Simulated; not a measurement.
# Timings for Ge40CH26: PBE, HSE06 and more

The system is a slab of composition Ge40CH26. A run at the HSE06-D3(BJ) level (67 atoms, 1×1×1 k mesh) took 21 s, on one NVIDIA H100 GPU and 4 threads of an AMD EPYC 7R13 (Zen 3). Every run below took under a minute.

Cell: 67 atoms, edges of 11.316, 11.316 and 24.327 Å, angles of 90°. Single points, run with an electronic-structure code. Settings: a 1×1×1 k mesh; no spin polarisation. Hardware for each run: one NVIDIA H100 GPU and 4 threads of an AMD EPYC 7R13 (Zen 3).
- PBE (plane waves to 420 eV with PAW; also forces): 6.3 s; gap 1.29 eV, largest force 0.233 eV/Å
- PBEsol (plane waves to 420 eV with PAW; also forces): 7.5 s; gap 1.22 eV, largest force 0.271 eV/Å
- r²SCAN (plane waves to 500 eV with PAW; also forces): 14 s; gap 1.58 eV, largest force 0.351 eV/Å
- HSE06-D3(BJ) (plane waves to 420 eV with PAW): 21 s; gap 2.03 eV

No ratio to PBE is drawn for r²SCAN or HSE06-D3(BJ), since the runs differ in settings. The gap is 0.74 eV wider with HSE06-D3(BJ) than with PBE.

Each time is the wall time of a single run on a host shared with other jobs, which makes it rough. Other jobs may have used the GPU too. The times of the program are those of a development build of December 2026. Gaps lie between the cell's highest filled and lowest empty level on the k mesh. Results belong to these settings; their convergence is not shown here.
